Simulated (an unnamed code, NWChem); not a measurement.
# What PBE0 cost for BN2H5O

BN2H5O has 9 atoms, and is taken here as neutral and with spin multiplicity 1. A geometry optimisation at the PBE0/def2-SVP level (81 basis functions) took 44 s in the unnamed code, on 1 thread of an Arm Neoverse V1.

Neighbour distances at the start: B–O 1.41 Å, B–N 1.55 Å, O–H 1.01 Å, N–H 1.06 Å. Geometry optimisations, run with the unnamed code.
- r²SCAN-D4 (def2-SVP, 81 functions): 34 s on 2 threads of an Arm Neoverse V1; energy −212.44636 hartree, dipole 1.89 D
- B3LYP-D4 (6-31G, 46 functions): 30 s on 1 thread of an Arm Neoverse V1; energy −212.66782 hartree, dipole 2.16 D
- PBE0 (def2-SVP, 81 functions): 44 s on 1 thread of an Arm Neoverse V1; energy −212.32293 hartree, dipole 1.89 D

No ratio to r²SCAN-D4/def2-SVP is drawn for B3LYP-D4/6-31G or PBE0/def2-SVP, since the runs differ in hardware or settings.

Another geometry was used too. Neighbour distances: B–O 1.38 Å, B–N 1.42 Å, O–H 0.96 Å, N–H 1.00 Å. Single points with forces, run with NWChem 7.3.0. Each one ran with 1 thread of an AMD EPYC 9R14 (Zen 4).
- PBE (cc-pVTZ, 190 functions): energy −212.55107 hartree, HOMO–LUMO gap 5.37 eV, dipole 1.74 D
- B3LYP (6-31G*, 70 functions; Cartesian functions): energy −212.70752 hartree, dipole 1.87 D

No cost ratio is given, since the runs differ in settings.

The PBE0/def2-SVP run was launched with `dft run input.yaml --threads 1 --pin off --max-ram 2048MiB --backend cpu --events-out ev --progress --plain --runs-dir out`.

Times are wall-clock times, each measured once on a host shared with other jobs, which makes it rough. The unnamed code was a development build of December 2026, and later builds may differ in speed. Unless noted, its times include a search for a lower state from other starts. Results belong to these settings; their convergence is not shown here.
